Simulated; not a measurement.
# What PBE and PBE0 cost for CrO4

CrO4 has 5 atoms, and is taken here as neutral and with spin multiplicity 1. A run at the PBE0-D4/def2-SVPD level (126 basis functions) finished in 2.6 s, on 4 threads of an Intel Xeon at 2.5 GHz (Skylake/Cascade Lake). Every run below took under a minute.

Neighbour distances: Cr–O 1.55 to 1.76 Å, O–O 1.41 Å. Single points, run with an electronic-structure code. Hardware for each run: 4 threads of an Intel Xeon at 2.5 GHz (Skylake/Cascade Lake).

| Method | Basis | Energy (hartree) | Wall time | Notes |
| --- | --- | --- | --- | --- |
| LDA | def2-TZVPPD | −1341.17381 | 4.1 s |  |
| PBE-D4 | def2-TZVPPD | −1344.99278 | 5.1 s |  |
| r²SCAN-D4 | def2-TZVPPD | −1345.31671 | 8.6 s |  |
| B3LYP-D4 | def2-TZVPPD | −1345.45211 | 7.0 s |  |
| PBE0-D4 | def2-SVPD (126 functions) | −1344.37930 | 2.6 s |  |
| ωB97M-V | def2-TZVPPD | −1345.25183 | 15 s |  |
| B2PLYP | def2-TZVPPD | −1345.15122 | 23 s | 9 frozen orbitals |

On like hardware and at like settings, r²SCAN-D4/def2-TZVPPD took about 1.7 times as long as PBE-D4/def2-TZVPPD, ωB97M-V/def2-TZVPPD about 3.0 times and B2PLYP/def2-TZVPPD about 4.6 times. No ratio to PBE-D4/def2-TZVPPD is drawn for PBE0-D4/def2-SVPD, since the runs differ in settings.

The PBE0-D4/def2-SVPD run was launched with `dft run input.yaml --threads 4 --pin off --max-ram 10240MiB --backend cpu --events-out ev --progress --plain --runs-dir out`.

Each time is the wall time of a single run on a host shared with other jobs, which makes it rough. The times of the program are those of a development build of December 2026. Unless noted, its times include a search for a lower state from other starts. The results hold for the settings shown, and need not be converged.
